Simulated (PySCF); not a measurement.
# How long does B3LYP take for C4H4FNSi?

C4H4FNSi (SMILES N#CC1=CC(F)[SiH2]1) has 11 atoms, and is taken here as neutral and with spin multiplicity 1. An NMR calculation at the B3LYP/pcSseg-1 level (146 basis functions) took 11 s in PySCF, on 1 thread of an Arm Neoverse V1.

Neighbour distances include: Si–C 1.88 to 1.93 Å, C–F 1.37 Å, C–N 1.16 Å, C–C 1.36 to 1.51 Å. NMR calculations, run with PySCF 2.14.0 (with in-house routines). Settings: pcSseg-1 (146 functions); density fitting. Each one ran with 1 thread of an Arm Neoverse V1.

| Method | Mean C shielding (ppm) | Mean H shielding (ppm) | HOMO–LUMO gap (eV) | Wall time |
| --- | --- | --- | --- | --- |
| KT2 | 63.8 | 25.27 | 4.20 | 19 s |
| OPBE | 63.9 | 25.31 | 4.18 | 19 s |
| B3LYP | 51.7 | 25.62 | 5.86 | 11 s |
| B97-2 | 59.2 | 25.60 | 5.99 | 11 s |
| CAM-B3LYP | 53.1 | 25.59 | 8.72 | 15 s |

At the same numerical settings on the same kind of machine, B3LYP took about 0.58 times as long as KT2. A ratio under one can come from fewer iterations or a quieter host.

Times are wall-clock times, each measured once on a shared host, where other jobs can slow it. The results hold for the settings shown, and need not be converged.
